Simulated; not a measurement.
# The cost of calculations on Ni16Se2

The system is a slab of composition Ni16Se2. A run at the r²SCAN level (18 atoms, 7×7×1 k mesh) finished in 78 s, on one NVIDIA H100 GPU and 2 threads of an AMD EPYC 7R13 (Zen 3). Every run below took under five minutes.

Cell: 18 atoms, edges of 4.978, 4.978 and 21.780 Å, angles of 90°. Single points with forces, run with an electronic-structure code. Settings: a 7×7×1 k mesh; spin-polarised. Each one ran with one NVIDIA H100 GPU and 2 threads of an AMD EPYC 7R13 (Zen 3).

| Method | Basis | Gap (eV) | Largest force (eV/Å) | Net moment (μB) | Wall time |
| --- | --- | --- | --- | --- | --- |
| PBE | PAW, 420 eV | none | 0.566 | 8.91 | 40 s |
| revPBE-D3(BJ) | PAW, 420 eV | none | 0.404 | 9.06 | 54 s |
| r²SCAN | PAW, 500 eV | none | 0.630 | 11.53 | 78 s |

No ratio to PBE is drawn for r²SCAN, since the runs differ in settings.

Each time is the wall time of a single run on a shared host, where other jobs can slow it. Other jobs may have used the GPU too. The program was a development build of December 2026, and later builds may differ in speed. Results belong to these settings; their convergence is not shown here.
